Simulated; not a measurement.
# The cost of calculations on GeSiH4S

GeSiH4S (SMILES [SiH3][Ge]#[SH]) has 7 atoms, and is taken here as neutral and with spin multiplicity 1. A run at the CCSD(T)/def2-TZVP level (146 basis functions) took 22 s, on 2 threads of an Arm Neoverse V1.

Neighbour distances: Ge–S 2.23 Å, Ge–Si 2.44 Å, S–H 1.33 Å, Si–H 1.47 Å. Single points, run with an electronic-structure code. Each one ran with 2 threads of an Arm Neoverse V1.
- r²SCAN-D4 (def2-SVP, 88 functions; no search from other starts): 1.6 s; energy −2766.56046 hartree
- HF (STO-3G, 40 functions): 0.18 s; energy −2732.84489 hartree

No cost ratio is given, since the runs differ in settings.

Another geometry was used too. Neighbour distances: Ge–S 2.23 Å, Ge–Si 2.47 Å, S–H 1.36 Å, Si–H 1.50 Å. Single point, computed with an electronic-structure code. Settings: def2-TZVP (146 functions). CCSD(T) (19 frozen orbitals) took 22 s on 2 threads of an Arm Neoverse V1. Result: energy −2764.78060 hartree, correlation energy −0.59194 hartree.

The CCSD(T)/def2-TZVP run was launched with `dft run input.yaml --threads 2 --pin off --max-ram 4350MiB --events-out events.jsonl --progress --plain --runs-dir runs`.

Times are wall-clock times, each measured once on a shared host, where other jobs can slow it. The program was a development build of December 2026, and later builds may differ in speed. Unless noted, its times include a search for a lower state from other starts. The results hold for the settings shown, and need not be converged.
